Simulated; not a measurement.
# What PBE and CCSD(T) cost for GaBSiH2

GaBSiH2 has 5 atoms, and is taken here as neutral and with spin multiplicity 1. A run at the CCSD(T)/def2-TZVPP level (149 basis functions) needed 8.0 s, on 2 threads of an Arm Neoverse V2.

Neighbour distances include: Ga–Si 2.49 Å, Ga–B 1.94 Å, B–Si 1.80 Å, Ga–H 1.55 Å. Single points, computed with an electronic-structure code. Settings: def2-TZVPP (149 functions). Hardware for each run: 2 threads of an Arm Neoverse V2.
- PBE-D4: 1.3 s; energy −2239.81586 hartree
- r²SCAN-D4: 2.9 s; energy −2240.23464 hartree
- B3LYP-D4: 1.9 s; energy −2240.36586 hartree
- PBE0-D4: 1.9 s; energy −2239.87769 hartree, HOMO–LUMO gap 4.02 eV
- ωB97M-V: 6.5 s; energy −2240.13943 hartree
- CCSD(T) (15 frozen orbitals): 8.0 s; energy −2238.38221 hartree, correlation energy −0.48852 hartree

At the same numerical settings on the same kind of machine, r²SCAN-D4 took about 2.2 times as long as PBE-D4, ωB97M-V about 5.0 times and CCSD(T) about 6.2 times.

The CCSD(T) run was launched with `dft run in.yaml --threads 2 --pin off --events-out ev --progress --plain --max-ram 4352MiB`.

Each time is the wall time of a single run on a host shared with other jobs, which makes it rough. The program was a development build of December 2026, and later builds may differ in speed. Unless noted, its times include a search for a lower state from other starts. Results belong to these settings; their convergence is not shown here.
